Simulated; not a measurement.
# How long does r²SCAN take for TaMoN?

The system is a crystal of composition TaMoN. A relaxation of cell and atoms at the r²SCAN level (6 atoms, 6×6×4 k mesh) finished in 1.9 min, on 1 thread of an Arm Neoverse N1.

Starting cell: 6 atoms, space group P4/nmm, edges of 3.081, 3.081 and 7.800 Å, angles of 90°, 12.34 Å³ per atom. Relaxations of cell and atoms, run with an electronic-structure code. Settings: no spin polarisation.

| Method | Basis | k mesh | Relaxed volume (Å³/atom) | Gap (eV) | Wall time | Hardware |
| --- | --- | --- | --- | --- | --- | --- |
| PBE | PAW (an earlier set), 420 eV | 10×10×4 | 12.48 | none | 33 s | 2 threads, Arm Neoverse V2 |
| PBEsol | PAW (an earlier set), 420 eV | 10×10×4 | 12.14 | none | 33 s | 2 threads, Arm Neoverse V2 |
| r²SCAN | PAW, 500 eV | 6×6×4 | 12.34 | none | 1.9 min | 1 thread, Arm Neoverse N1 |

No ratio to PBE is drawn for r²SCAN, since the runs differ in hardware and settings.

The r²SCAN run was launched with `dft run input.yaml --threads 1 --pin off --max-ram 2560MiB --backend cpu --events-out ev --progress --plain --runs-dir out`.

Times are wall-clock times, each measured once on a shared host, where other jobs can slow it. The times of the program are those of a development build of December 2026. The results hold for the settings shown, and need not be converged.
